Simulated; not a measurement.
# How long does r²SCAN take for CH4AlBNa?

CH4AlBNa has 8 atoms, and is taken here as neutral and with spin multiplicity 2. A run at the r²SCAN-D4/def2-SVP level (81 basis functions) finished in 7.2 s, on 1 thread of an Arm Neoverse V1. Every run below took under ten seconds.

Neighbour distances include: Na–Al 2.83 Å, Al–C 2.02 Å, B–C 1.37 Å, C–H 1.09 Å. No bond of normal length joins CH2AlBNa, H and H, which come within 0.80 Å. Single points, computed with an electronic-structure code. Settings: unrestricted. Each run used 1 thread of an Arm Neoverse V1.

| Method | Basis | Energy (hartree) | Wall time | Notes |
| --- | --- | --- | --- | --- |
| r²SCAN-D4 | def2-SVP (81 functions) | −469.66911 | 7.2 s | no search from other starts |
| HF | STO-3G (32 functions) | −462.67329 | 0.99 s |  |

No cost ratio is given, since the runs differ in settings. ⟨S²⟩ of the unrestricted determinant reaches 0.96, against 0.75 for a pure spin state.

The r²SCAN-D4/def2-SVP run was launched with `dft run input.yaml --threads 1 --pin off --max-ram 2610MiB --events-out events.jsonl --progress --plain --runs-dir runs`.

Each time is the wall time of a single run on a host shared with other jobs, which makes it rough. The program was a development build of December 2026, and later builds may differ in speed. Unless noted, its times include a search for a lower state from other starts. The results hold for the settings shown, and need not be converged.
